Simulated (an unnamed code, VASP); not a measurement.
# The cost of calculations on Sr

The system is a crystal of composition Sr. A run at the r²SCAN level (2 atoms, 11×11×11 k mesh) took 15 min in VASP, with 1 MPI rank on an Intel Xeon.

Cell: 2 atoms, space group Fd-3m, edges of 6.801 Å, angles of 60°, 111.22 Å³ per atom. Single points, run with VASP 6.6.1. Settings: an 11×11×11 k mesh; no spin polarisation. Each run used 1 MPI rank on an Intel Xeon.

| Method | Basis | Gap (eV) | Pressure (GPa) | Wall time | Notes |
| --- | --- | --- | --- | --- | --- |
| LDA | PAW (Sr_sv), 500 eV | none | −0.3 | 2.0 min |  |
| PBE | PAW (Sr_sv), 500 eV | none | 0.0 | 2.2 min |  |
| r²SCAN | PAW (Sr_sv), 550 eV | none | 0.1 | 15 min | also fields on a grid |

No ratio to PBE is drawn for r²SCAN, since the runs differ in settings. The time of r²SCAN includes a first step with PBE, which took 2.8 min.

Starting cell: 2 atoms, space group Fd-3m, edges of 5.872 Å, angles of 60°, 71.57 Å³ per atom. Relaxation of cell and atoms, run with the unnamed code. Settings: plane waves to 500 eV with PAW; a 10×10×10 k mesh; no spin polarisation; r²SCAN. Result: relaxed volume 113.79 Å³/atom, no gap.

Each step of the r²SCAN (VASP) run was launched with `mpirun -np 1 vasp_std > vasp.out`.

Times are wall-clock times, each measured once on a host shared with other jobs, which makes it rough. The unnamed code was a development build of December 2026. The results hold for the settings shown, and need not be converged.
